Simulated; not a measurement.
# The cost of calculations on Ge2Si8H16

Ge2Si8H16 has 26 atoms, and is taken here as neutral and with spin multiplicity 1. A run at the CCSD(T)/def2-TZVP level (430 basis functions) finished in 65 s, on one NVIDIA H100 GPU and 4 threads of an AMD EPYC 7R13 (Zen 3). Every run below took under five minutes.

Neighbour distances: Ge–Ge 2.43 Å, Ge–Si 2.39 to 2.45 Å, Si–Si 2.35 to 2.36 Å, Si–H 1.49 to 1.53 Å. No bond of normal length joins Ge2Si7H12 and SiH4, which come within 2.05 Å. The geometry comes from a search for a transition state. Single points, computed with an electronic-structure code. Hardware for each run: one NVIDIA H100 GPU and 4 threads of an AMD EPYC 7R13 (Zen 3).

| Method | Basis | Energy (hartree) | Dipole (D) | Wall time | Notes |
| --- | --- | --- | --- | --- | --- |
| LDA | def2-TZVPP | −6464.01410 | 3.40 | 8.3 s | also forces |
| PBE-D4 | def2-TZVPP | −6477.89537 | 3.51 | 7.8 s | also forces |
| B97M-V | def2-TZVPP | −6478.32387 | 3.98 | 9.4 s | also forces |
| r²SCAN-D4 | def2-TZVPP | −6479.47186 | 3.69 | 8.1 s | also forces |
| B3LYP-D4 | def2-TZVPP | −6480.00841 | 3.80 | 7.3 s | also forces |
| PBE0-D4 | def2-TZVPP | −6478.23229 | 3.77 | 6.9 s | also forces |
| ωB97M-V | def2-TZVPP | −6479.23770 | 3.99 | 8.8 s | also forces |
| PBE-QIDH | def2-TZVPP | −6476.84252 | – | 6.8 s |  |
| MP2 | def2-TZVPP | −6473.09056 | – | 7.2 s |  |
| CCSD(T) | def2-TZVP (430 functions) | −6473.24317 | – | 65 s |  |

No ratio to PBE-D4/def2-TZVPP is drawn for the higher levels, because of different settings or a GPU on a shared host.

Times are wall-clock times, each measured once on a shared host, where other jobs can slow it. Other jobs may have used the GPU too. The times of the program are those of a development build of December 2026. Unless noted, its times include a search for a lower state from other starts. Results belong to these settings; their convergence is not shown here.
